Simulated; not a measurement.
# Al5Sb5H18 at 6 levels of theory: results, times and hardware

Al5Sb5H18 has 28 atoms, and is taken here as neutral and with spin multiplicity 1. A run at the RPA@PBE/def2-SVP level (310 basis functions) needed 48 s, on 4 threads of an Arm Neoverse V1, building on an earlier run. Every run below took under a minute.

Neighbour distances: Al–Sb 2.65 to 2.73 Å, Sb–H 1.70 Å, Al–H 1.59 Å. Single points, run with an electronic-structure code. Settings: no search from other starts. Hardware for each run: 4 threads of an Arm Neoverse V1.

| Method | Basis | Energy (hartree) | Correlation energy (hartree) | HOMO–LUMO gap (eV) | Dipole (D) | Wall time | Notes |
| --- | --- | --- | --- | --- | --- | --- | --- |
| PBE-D4 | def2-SVP (310 functions) | −2423.17555 | – | 3.80 | 3.91 | 15 s | core potential; started from an earlier run; also forces |
| r²SCAN-D4 | def2-SVP (310 functions) | −2424.24263 | – | 4.17 | – | 27 s | core potential; started from an earlier run |
| HF | STO-3G (198 functions) | −32462.71995 | – | 13.58 | – | 11 s |  |
| PBE0-D4 | def2-SVP (310 functions) | −2423.39071 | – | 5.38 | – | 21 s | core potential; started from an earlier run |
| MP2 | def2-SVP (310 functions) | −2417.01046 | −0.98624 | – | – | 37 s | 45 frozen orbitals; core potential; started from an earlier run |
| RPA@PBE | def2-SVP (310 functions) | −2417.78275 | −1.89389 | – | – | 48 s | 45 frozen orbitals; core potential; started from an earlier run |

No ratio to PBE-D4/def2-SVP is drawn for the higher levels, since the runs differ in settings.

The RPA@PBE/def2-SVP run was launched with `dft run in.yaml --threads 4 --pin off --events-out ev --progress --plain --max-ram 6963MiB`.

Each time is the wall time of a single run on a shared host, where other jobs can slow it. The times of the program are those of a development build of December 2026. Results belong to these settings; their convergence is not shown here.
